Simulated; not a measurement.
# How long does CCSD(T) take for CH3F2Sc?

CH3F2Sc has 7 atoms, and is taken here as neutral and with spin multiplicity 3, which need not be its ground state. A run at the CCSD(T)/def2-SVP level (88 basis functions) took 30 s, on 2 threads of an Arm Neoverse V2. Every run below took under a minute.

Neighbour distances: Sc–F 1.84 Å, Sc–C 2.56 Å, C–H 1.09 to 1.10 Å. Single points, computed with an electronic-structure code. Settings: unrestricted. Hardware for each run: 2 threads of an Arm Neoverse V2.
- MP2 (def2-TZVPP, 199 functions; 8 frozen orbitals): 9.3 s; energy −999.40609 hartree, correlation energy −0.94240 hartree
- CCSD(T) (def2-SVP, 88 functions; 8 frozen orbitals): 30 s; energy −998.81518 hartree, correlation energy −0.75157 hartree

No ratio is drawn from the two times, since the runs differ in settings.

Another geometry was used too. Neighbour distances: Sc–F 1.82 Å, Sc–C 2.18 Å, C–H 1.10 to 1.11 Å. Single point, run with an electronic-structure code. Settings: def2-TZVPD (192 functions); unrestricted. PBE0 took 15 s on 2 threads of an Arm Neoverse V2. Result: energy −1000.01477 hartree.

The CCSD(T)/def2-SVP run was launched with `dft run input.yaml --threads 2 --pin off --max-ram 5220MiB --events-out events.jsonl --progress --plain --runs-dir runs`.

Times are wall-clock times, each measured once on a shared host, where other jobs can slow it. The program was a development build of December 2026, and later builds may differ in speed. Unless noted, its times include a search for a lower state from other starts. Results belong to these settings; their convergence is not shown here.
